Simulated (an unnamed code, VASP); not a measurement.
# What r²SCAN cost for MoSeS

The system is a crystal of composition MoSeS. A relaxation of cell and atoms at the r²SCAN+rVV10 level (6 atoms, 6×6×6 k mesh) took 1.8 h in VASP, with 1 MPI rank on an Intel Xeon (Emerald Rapids).

Starting cell: 6 atoms, space group R-3m, edges of 6.180 Å, angles of 42.7°, 16.37 Å³ per atom. Relaxation of cell and atoms, run with VASP 6.6.1. Settings: plane waves to 550 eV with PAW (Mo_sv, S, Se); a 6×6×6 k mesh; no spin polarisation. r²SCAN+rVV10 took 1.8 h with 1 MPI rank on an Intel Xeon (Emerald Rapids). Result: relaxed volume 16.95 Å³/atom, gap 0.03 eV.

The time of r²SCAN+rVV10 includes a first relaxation with PBE, which took 13 min.

Starting cell: 6 atoms, space group P1, edges of 6.193, 6.149 and 6.123 Å, angles of 42.9°, 42.7° and 42.8°, 16.27 Å³ per atom. Relaxation of cell and atoms, run with the unnamed code. Settings: plane waves to 420 eV with PAW; a 4×4×4 k mesh; no spin polarisation; PBEsol. Result: relaxed volume 16.82 Å³/atom, no gap.

Each step of the r²SCAN+rVV10 run was launched with `mpirun -np 1 vasp_std > vasp.out`.

Each time is the wall time of a single run on a host shared with other jobs, which makes it rough. Gaps are read on the k mesh, which can miss the band edges. Results belong to these settings; their convergence is not shown here.
